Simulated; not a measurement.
# Timings for W3Se6: PBE and r²SCAN

W3Se6 has 9 atoms, and is taken here as neutral and with spin multiplicity 3, which need not be its ground state. A run at the r²SCAN-D4/def2-SVP level (288 basis functions) needed 37 s, on 4 threads of an Intel Xeon Platinum 8488C (Sapphire Rapids), building on an earlier run. Every run below took under a minute.

Neighbour distances: W–W 2.65 to 2.93 Å, W–Se 2.25 to 2.48 Å. Single points, computed with an electronic-structure code. Settings: def2-SVP (288 functions); unrestricted; no search from other starts; core potential. Each run used 4 threads of an Intel Xeon Platinum 8488C (Sapphire Rapids).
- PBE-D4: 16 s; energy −14607.28015 hartree
- r²SCAN-D4 (started from an earlier run): 37 s; energy −14609.34523 hartree

No cost ratio is given, since the runs differ in settings.

The r²SCAN-D4 run was launched with `dft run in.yaml --threads 4 --pin off --events-out ev --progress --plain --max-ram 6963MiB`.

Times are wall-clock times, each measured once on a host shared with other jobs, which makes it rough. The program was a development build of December 2026, and later builds may differ in speed. Results belong to these settings; their convergence is not shown here.
